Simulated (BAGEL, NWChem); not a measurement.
# B2PH7: results and run times by method

B2PH7 (SMILES B[PH2+][BH3-]) has 10 atoms, and is taken here as neutral and with spin multiplicity 1. A run at the B3LYP/def2-SVPD level (120 basis functions) needed 12 s in BAGEL, on 1 thread of an Arm Neoverse V1. Every run below took under a minute.

Neighbour distances: B–P 1.84 to 1.95 Å, P–H 1.38 Å, B–H 1.17 to 1.19 Å. Single points, run with BAGEL 1.2.2. Settings: def2-SVPD (120 functions); density fitting with qzvpp-jkfit. Each one ran with 1 thread of an Arm Neoverse V1.
- HF: 1.2 s; energy −393.98122 hartree, HOMO–LUMO gap 12.09 eV, dipole 4.70 D
- B3LYP: 12 s; energy −395.09637 hartree, HOMO–LUMO gap 5.21 eV, dipole 4.08 D
- PBE0: 12 s; energy −394.85179 hartree, HOMO–LUMO gap 5.60 eV, dipole 4.08 D

No ratio to HF is drawn for B3LYP or PBE0, because of a very short run.

The geometry is the same as above. Single point, computed with NWChem 7.3.0. Settings: 6-311G** (104 functions). BOP took 15 s on 1 thread of an Intel Xeon Platinum 8488C (Sapphire Rapids). Result: energy −395.16061 hartree, HOMO–LUMO gap 3.55 eV, dipole 4.00 D.

The B3LYP/def2-SVPD run was launched with `BAGEL_NUM_THREADS=1 BAGEL input.json > input.out`.

Times are wall-clock times, each measured once on a shared host, where other jobs can slow it. The results hold for the settings shown, and need not be converged.
